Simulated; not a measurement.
# What PBE and CCSDT(Q) cost for BGeSi

BGeSi has 3 atoms, and is taken here with a charge of +1 and with spin multiplicity 1. A run at the CCSDT(Q)/cc-pVDZ level (59 basis functions) took 26 s, on 1 thread of an Arm Neoverse V1.

Neighbour distances: Ge–Si 2.50 Å, B–Ge 1.93 Å, B–Si 1.84 Å. Single points, computed with an electronic-structure code. Settings: cc-pVDZ (59 functions). Hardware for each run: 1 thread of an Arm Neoverse V1.

| Method | Energy (hartree) | Correlation energy (hartree) | Wall time | Notes |
| --- | --- | --- | --- | --- |
| PBE | −2390.38233 | – | 18 s | unrestricted |
| r²SCAN | −2390.81691 | – | 56 s | unrestricted |
| HF | −2388.53209 | – | 11 s | unrestricted |
| B3LYP | −2390.93489 | – | 18 s | unrestricted |
| PBE0 | −2390.45269 | – | 17 s | unrestricted |
| ωB97M-V | −2390.72761 | – | 87 s | unrestricted |
| PBE-QIDH | −2389.95101 | – | 32 s | 20 frozen orbitals; unrestricted |
| RPA@PBE | −2388.88310 | −0.39726 | 25 s | 20 frozen orbitals; unrestricted |
| MRCISD+Q(8,8) | −2388.78804 | – | 14 s | frozen core |
| CCSD(T) | −2388.78370 | −0.25497 | 98 s | 20 frozen orbitals; unrestricted |
| CCSDT(Q) | −2388.79028 | −0.30235 | 26 s | 20 frozen orbitals |

At the same numerical settings on the same kind of machine, CCSDT(Q) took about 1.8 times as long as MRCISD+Q(8,8). No ratio to MRCISD+Q(8,8) is drawn for CCSD(T), since the runs differ in settings. Some correlated runs don't start from the lowest Hartree–Fock determinant. ⟨S²⟩ of the unrestricted determinant reaches 1.76, against 0.00 for a pure spin state. The T1 diagnostic reaches 0.100, so coupled cluster is less dependable here than usual.

The CCSDT(Q) run was launched with `dft run in.yaml --threads 1 --pin off --events-out ev --progress --plain --max-ram 2393MiB`.

Times are wall-clock times, each measured once on a shared host, where other jobs can slow it. The times of the program are those of a development build of December 2026. Unless noted, its times include a search for a lower state from other starts. Results belong to these settings; their convergence is not shown here.
